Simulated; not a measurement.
Timings for C4H6FNO: r²SCAN, CCSD(T) and more

C4H6FNO (SMILES O=C1CC(F)CN1) has 13 atoms, and is taken here as neutral and with spin multiplicity 1. A run at the CCSD(T)/def2-SVP level (128 basis functions) took 48 s, on 2 threads of an Arm Neoverse V1.

Neighbour distances include: C–F 1.39 Å, C–O 1.21 Å, C–N 1.37 to 1.45 Å, C–C 1.52 to 1.54 Å. Single points, computed with an electronic-structure code. Hardware for each run: 2 threads of an Arm Neoverse V1.

Method   Basis                       Energy (hartree)  Correlation energy (hartree)  Wall time  Notes
MP2      def2-TZVPP (301 functions)  −385.21962        −1.33092                      16 s       7 frozen orbitals
CCSD(T)  def2-SVP (128 functions)    −384.57752        −1.13938                      48 s       7 frozen orbitals

No ratio is drawn from the two times, since the runs differ in settings.

Another geometry was used too. Neighbour distances include: C–F 1.38 Å, C–O 1.20 Å, C–N 1.35 to 1.44 Å, C–C 1.52 to 1.54 Å. Single point, run with an electronic-structure code. Settings: def2-SVP (128 functions); no search from other starts. r²SCAN-D4 took 2.0 s on 2 threads of an Arm Neoverse V2. Result: energy −385.38036 hartree.

The CCSD(T)/def2-SVP run was launched with:
    dft run input.yaml --threads 2 --pin off --max-ram 5220MiB --events-out events.jsonl --progress --plain --runs-dir runs

Each time is the wall time of a single run on a shared host, where other jobs can slow it. The times of the program are those of a development build of December 2026. Unless noted, its times include a search for a lower state from other starts. Results belong to these settings; their convergence is not shown here.
